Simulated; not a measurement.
# How long does r²SCAN take for HfRh2Al?

The system is a crystal of composition HfRh2Al. A relaxation of cell and atoms at the r²SCAN level (4 atoms, 12×12×12 k mesh) needed 1.8 min, on 1 thread of an Arm Neoverse V2.

Starting cell: 4 atoms, space group Fm-3m, edges of 4.462 Å, angles of 60°, 15.70 Å³ per atom. Relaxations of cell and atoms, computed with an electronic-structure code. Settings: a 12×12×12 k mesh; no spin polarisation.

| Method | Basis | Relaxed volume (Å³/atom) | Gap (eV) | Wall time | Hardware |
| --- | --- | --- | --- | --- | --- |
| PBE | PAW, 420 eV | 15.68 | none | 42 s | 1 thread, Arm Neoverse V1 |
| r²SCAN | PAW, 500 eV | 15.34 | none | 1.8 min | 1 thread, Arm Neoverse V2 |

No cost ratio is given, since the runs differ in hardware and settings.

The r²SCAN run was launched with `dft run input.yaml --threads 1 --pin off --max-ram 2560MiB --backend cpu --events-out ev --progress --plain --runs-dir out`.

Each time is the wall time of a single run on a shared host, where other jobs can slow it. The program was a development build of December 2026, and later builds may differ in speed. Results belong to these settings; their convergence is not shown here.
